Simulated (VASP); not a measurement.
How long does r²SCAN take for InC2H2O2?

The system is a crystal of composition InC2H2O2. A run at the r²SCAN level (7 atoms, 7×7×1 k mesh) took 22 min in VASP, with 1 MPI rank on an Intel Xeon Platinum 8481C (Sapphire Rapids).

Cell: 7 atoms, space group P3m1, edges of 2.818, 2.818 and 29.955 Å, angles of 90°, 90° and 120°, 29.43 Å³ per atom. Single points with forces and stress, run with VASP 6.6.1. Settings: a 7×7×1 k mesh. Hardware for each run: 1 MPI rank on an Intel Xeon Platinum 8481C (Sapphire Rapids).

Method  Basis                        Gap (eV)  Largest force (eV/Å)  Wall time  Notes
LDA     PAW (C, H, In_d, O), 600 eV  none      3.551                 13 min     spin-polarised; also populations and fields on a grid
r²SCAN  PAW (C, H, In_d, O), 660 eV  none      4.776                 22 min     no spin polarisation

No ratio is drawn from the two times, since the runs differ in settings. The forces show that the atoms are well away from equilibrium. The time of r²SCAN includes a first step with PBE, which took 3.9 min.

Each step of the r²SCAN run was launched with:
    mpirun -np 1 vasp_std > vasp.out

Times are wall-clock times, each measured once on a host shared with other jobs, which makes it rough. The results hold for the settings shown, and need not be converged.
